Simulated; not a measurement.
# The cost of calculations on Si2H3OCl

Si2H3OCl (SMILES O[SiH]=[SiH]Cl) has 7 atoms, and is taken here as neutral and with spin multiplicity 1. A run at the CCSD(T)/def2-TZVPP level (199 basis functions) took 73 s, on 2 threads of an Arm Neoverse V1. Every run below took under five minutes.

Neighbour distances include: Si–Cl 2.08 Å, Si–Si 2.24 Å, Si–O 1.64 Å, Si–H 1.49 Å. Single points, computed with an electronic-structure code. Settings: def2-TZVPP (199 functions). Each run used 2 threads of an Arm Neoverse V1.

| Method | Energy (hartree) | Correlation energy (hartree) | HOMO–LUMO gap (eV) | Wall time | Notes |
| --- | --- | --- | --- | --- | --- |
| PBE-D4 | −1115.75865 | – | – | 2.9 s |  |
| r²SCAN-D4 | −1116.19585 | – | – | 6.5 s |  |
| B3LYP-D4 | −1116.38161 | – | – | 4.1 s |  |
| PBE0-D4 | −1115.84251 | – | 3.67 | 4.4 s |  |
| ωB97M-V | −1116.22149 | – | – | 14 s |  |
| CCSD(T) | −1114.80085 | −0.73753 | – | 73 s | 16 frozen orbitals |

On like hardware and at like settings, r²SCAN-D4 took about 2.3 times as long as PBE-D4, ωB97M-V about 4.7 times and CCSD(T) about 25 times.

The CCSD(T) run was launched with `dft run in.yaml --threads 2 --pin off --events-out ev --progress --plain --max-ram 4352MiB`.

Times are wall-clock times, each measured once on a host shared with other jobs, which makes it rough. The times of the program are those of a development build of December 2026. Unless noted, its times include a search for a lower state from other starts. The results hold for the settings shown, and need not be converged.
